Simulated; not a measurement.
# The cost of calculations on ZnSiH6O2

ZnSiH6O2 has 10 atoms, and is taken here as neutral and with spin multiplicity 1. A geometry optimisation at the PBE0-D4/def2-SVP level (107 basis functions) took 60 s, on 2 threads of an Intel Xeon Platinum 8488C (Sapphire Rapids). Every run below took under five minutes.

Neighbour distances at the start: Zn–O 1.77 to 1.84 Å, Si–H 1.45 to 1.50 Å, O–H 0.97 Å. No bond of normal length joins ZnH2O2 and SiH4, which come within 2.28 Å. Geometry optimisation, computed with an electronic-structure code. Settings: def2-SVP (107 functions). PBE0-D4 took 60 s on 2 threads of an Intel Xeon Platinum 8488C (Sapphire Rapids). Result: energy −2221.94661 hartree, dipole 1.37 D.

Neighbour distances at the start: Zn–O 1.79 Å, Si–H 1.48 to 1.51 Å, O–H 0.98 Å. No bond of normal length joins ZnH2O2 and SiH4, which come within 2.22 Å. Geometry optimisation, run with an electronic-structure code. Settings: def2-SVP (107 functions). BLYP took 28 s on 4 threads of an Arm Neoverse N1. Result: energy −2222.51235 hartree, dipole 2.23 D.

The PBE0-D4 run was launched with `dft run input.yaml --threads 2 --pin off --max-ram 3072MiB --backend cpu --events-out ev --progress --plain --runs-dir out`.

Times are wall-clock times, each measured once on a host shared with other jobs, which makes it rough. The program was a development build of December 2026, and later builds may differ in speed. Unless noted, its times include a search for a lower state from other starts. Results belong to these settings; their convergence is not shown here.
